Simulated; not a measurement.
# Timings for ZrSi62C64: r²SCAN and HSE06

The system is a supercell of composition ZrSi62C64 with a charge of −2 per cell. A run at the HSE06 level (127 atoms, 1×1×1 shifted k mesh) needed 25 s, on one NVIDIA H100 GPU and 4 threads of an AMD EPYC 7R13 (Zen 3). Every run below took under a minute.

Cell: 127 atoms, edges of 12.388 Å, angles of 60°, 10.58 Å³ per atom. Single points with forces, run with an electronic-structure code. Settings: a 1×1×1 shifted k mesh; no spin polarisation. Each run used one NVIDIA H100 GPU and 4 threads of an AMD EPYC 7R13 (Zen 3).
- r²SCAN (plane waves to 500 eV with PAW (an earlier set)): 3.3 s; gap 0.06 eV, largest force 0.202 eV/Å
- HSE06 (plane waves to 420 eV with PAW (an earlier set)): 25 s; gap 0.35 eV, largest force 0.165 eV/Å

No ratio is drawn from the two times, since the runs differ in settings.

Times are wall-clock times, each measured once on a host shared with other jobs, which makes it rough. Other jobs may have used the GPU too. The times of the program are those of a development build of December 2026. Gaps lie between the cell's highest filled and lowest empty level on the k mesh. The results hold for the settings shown, and need not be converged.
